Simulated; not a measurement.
# Timings for CH4BO: PBE, CCSD(T) and more

CH4BO (SMILES [BH]CO) has 7 atoms, and is taken here as neutral and with spin multiplicity 2. A run at the CCSD(T)/def2-TZVPP level (149 basis functions) took 68 s, on 2 threads of an Arm Neoverse V1. Every run below took under five minutes.

Neighbour distances include: C–O 1.41 Å, B–C 1.53 Å, O–H 0.96 Å, C–H 1.11 Å. Single points, run with an electronic-structure code. Settings: def2-TZVPP (149 functions); unrestricted. Hardware for each run: 2 threads of an Arm Neoverse V1.
- PBE-D4: 2.0 s; energy −140.35263 hartree
- r²SCAN-D4: 5.0 s; energy −140.45163 hartree
- B3LYP-D4: 2.9 s; energy −140.54520 hartree
- PBE0-D4: 3.5 s; energy −140.36611 hartree
- ωB97M-V: 10 s; energy −140.46477 hartree
- CCSD(T) (3 frozen orbitals): 68 s; energy −140.24090 hartree, correlation energy −0.53269 hartree

No ratio to PBE-D4 is drawn for the higher levels, because of different settings or searches for a lower state.

The CCSD(T) run was launched with `dft run in.yaml --threads 2 --pin off --events-out ev --progress --plain --max-ram 4352MiB`.

Times are wall-clock times, each measured once on a shared host, where other jobs can slow it. The times of the program are those of a development build of December 2026. Unless noted, its times include a search for a lower state from other starts. The results hold for the settings shown, and need not be converged.
